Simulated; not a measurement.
# What PBE and CCSD(T) cost for Ba2O

Ba2O has 3 atoms, and is taken here with a charge of +1 and with spin multiplicity 2. A run at the CCSD(T)/def2-TZVPP level (111 basis functions) took 7.5 s, on 4 threads of an Arm Neoverse V1, building on an earlier run. Every run below took under a minute.

Neighbour distances: Ba–Ba 4.14 Å, Ba–O 2.15 Å. Single points, run with an electronic-structure code. Settings: unrestricted; core potential; started from an earlier run. Each run used 4 threads of an Arm Neoverse V1.

| Method | Basis | Energy (hartree) | Correlation energy (hartree) | Wall time | Notes |
| --- | --- | --- | --- | --- | --- |
| LDA | def2-TZVP (111 functions) | −125.49406 | – | 0.80 s | no search from other starts |
| PBE-D4 | def2-TZVP (111 functions) | −126.12851 | – | 1.8 s | no search from other starts |
| r²SCAN-D4 | def2-TZVP (111 functions) | −126.14484 | – | 3.3 s | no search from other starts |
| PBE0-D4 | def2-TZVP (111 functions) | −126.07817 | – | 4.6 s |  |
| r²SCAN0-D4 | def2-TZVP (111 functions) | −126.07431 | – | 3.4 s | no search from other starts |
| ωB97X-V | def2-TZVP (111 functions) | −126.09624 | – | 11 s | no search from other starts |
| MP2 | def2-TZVP (111 functions) | −125.63540 | −0.56968 | 0.55 s | 1 frozen orbital; no search from other starts |
| RPA@PBE | def2-TZVP (111 functions) | −125.91315 | −0.88193 | 2.4 s | 1 frozen orbital; no search from other starts |
| CCSD(T) | def2-TZVPP (111 functions) | −125.67275 | −0.60703 | 7.5 s | 1 frozen orbital; no search from other starts |

No ratio to PBE-D4/def2-TZVP is drawn for the higher levels, because of different settings or a start from an earlier run.

The CCSD(T)/def2-TZVPP run was launched with `dft run in.yaml --threads 4 --pin off --events-out ev --progress --plain --max-ram 3916MiB`.

Times are wall-clock times, each measured once on a host shared with other jobs, which makes it rough. The times of the program are those of a development build of December 2026. Unless noted, its times include a search for a lower state from other starts. Results belong to these settings; their convergence is not shown here.
